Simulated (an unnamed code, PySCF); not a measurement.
# What PBE and CCSD(T) cost for CH5AlGeO

CH5AlGeO (SMILES O=[CH][GeH2][AlH2]) has 9 atoms, and is taken here as neutral and with spin multiplicity 1. A run at the CCSD(T)/def2-TZVPP level (222 basis functions) needed 1.8 min in the unnamed code, on 4 threads of an Arm Neoverse V1.

Neighbour distances include: Al–Ge 2.48 Å, Ge–C 2.01 Å, C–O 1.20 Å, Ge–H 1.54 to 1.55 Å. Single points, computed with the unnamed code. Each one ran with 4 threads of an Arm Neoverse V1.

| Method | Basis | Energy (hartree) | Correlation energy (hartree) | HOMO–LUMO gap (eV) | Dipole (D) | Wall time | Notes |
| --- | --- | --- | --- | --- | --- | --- | --- |
| PBE-D4 | def2-TZVPP (222 functions) | −2435.19851 | – | 2.46 | 1.99 | 2.3 s | also forces |
| r²SCAN-D4 | def2-TZVPP (222 functions) | −2435.68170 | – | 2.91 | 2.14 | 4.5 s | also forces |
| B3LYP-D4 | def2-TZVPP (222 functions) | −2435.86648 | – | 4.09 | 2.31 | 4.2 s | also forces |
| PBE0-D4 | def2-TZVPP (222 functions) | −2435.27541 | – | 4.49 | – | 2.8 s |  |
| ωB97X-V | def2-TZVPP (222 functions) | −2435.51034 | – | 8.64 | – | 8.0 s |  |
| B2PLYP | def2-TZVPP (222 functions) | −2435.20717 | – | – | – | 5.5 s | 16 frozen orbitals |
| MP2 | def2-QZVPP (423 functions) | −2434.01713 | −1.02238 | – | – | 20 s | 16 frozen orbitals |
| CCSD(T) | def2-TZVPP (222 functions) | −2433.72766 | −0.78716 | – | – | 1.8 min | 16 frozen orbitals |

With matching settings and hardware, r²SCAN-D4/def2-TZVPP took about 1.9 times as long as PBE-D4/def2-TZVPP, and B3LYP-D4/def2-TZVPP about 1.8 times. No ratio to PBE-D4/def2-TZVPP is drawn for the other higher levels, since the runs differ in settings.

Neighbour distances include: Al–Ge 2.48 Å, Ge–C 2.01 Å, C–O 1.20 Å, Ge–H 1.54 to 1.55 Å. Single points, computed with PySCF 2.14.0. Hardware for each run: 1 thread of an Intel Xeon at 2.7 GHz.

| Method | Basis | Energy (hartree) | HOMO–LUMO gap (eV) | Dipole (D) | Notes |
| --- | --- | --- | --- | --- | --- |
| BLYP | 3-21G (63 functions) | −2423.67202 | 2.06 | 1.66 | also forces |
| r²SCAN | 3-21G (63 functions) | −2423.46662 | 2.54 | 1.96 | also forces |
| HF | def2-SVP (103 functions) | −2432.45316 | 10.30 | 2.89 | also forces |
| PBE0 | def2-SVP (103 functions) | −2434.78854 | 4.40 | 2.19 | also forces |
| B2PLYP | 6-311G** (136 functions) | −2435.12100 | – | – | 16 frozen orbitals |

The CCSD(T)/def2-TZVPP run was launched with `dft run in.yaml --threads 4 --pin off --events-out ev --progress --plain --max-ram 10444MiB`.

Times are wall-clock times, each measured once on a host shared with other jobs, which makes it rough. The unnamed code was a development build of December 2026, and later builds may differ in speed. Unless noted, its times include a search for a lower state from other starts. Results belong to these settings; their convergence is not shown here.
